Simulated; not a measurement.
Timings for CoCN: PBE, PBEsol0 and more

The system is a crystal of composition CoCN. A run at the PBEsol0 level (3 atoms, 6×6×6 k mesh) finished in 1.9 min, on one NVIDIA H100 GPU and 2 threads of an AMD EPYC 7R13 (Zen 3). Every run below took under five minutes.

Cell: 3 atoms, space group R3m, edges of 3.954 Å, angles of 41.5°, 8.19 Å³ per atom. Single points, run with an electronic-structure code.

Method   Basis        k mesh    Gap (eV)  Pressure (GPa)  Largest force (eV/Å)  Wall time  Hardware                                            Notes
PBE      PAW, 600 eV  18×18×18  none      –               –                     7.6 s      2 threads, Intel Xeon 6975P-C (Granite Rapids)      no spin polarisation
r²SCAN   PAW, 500 eV  11×11×11  none      −6.3            0.395                 50 s       2 threads, AMD EPYC 7R43 (Zen 3)                    spin-polarised; also forces, stress and fields on a grid
PBEsol0  PAW, 420 eV  6×6×6     none      −16.5           0.842                 1.9 min    1 × NVIDIA H100 + 2 threads, AMD EPYC 7R13 (Zen 3)  spin-polarised; also forces and stress

No ratio to PBE is drawn for r²SCAN or PBEsol0, since the runs differ in hardware and settings.

The r²SCAN run was launched with:
    dft run input.yaml --threads 2 --pin off --max-ram 5632MiB --backend cpu --events-out ev --progress --plain --runs-dir out

Times are wall-clock times, each measured once on a host shared with other jobs, which makes it rough. Other jobs may have used the GPU too. The program was a development build of December 2026, and later builds may differ in speed. With spin, its times can include a search for a lower state. Some runs may not have reached the lowest state. Results belong to these settings; their convergence is not shown here.
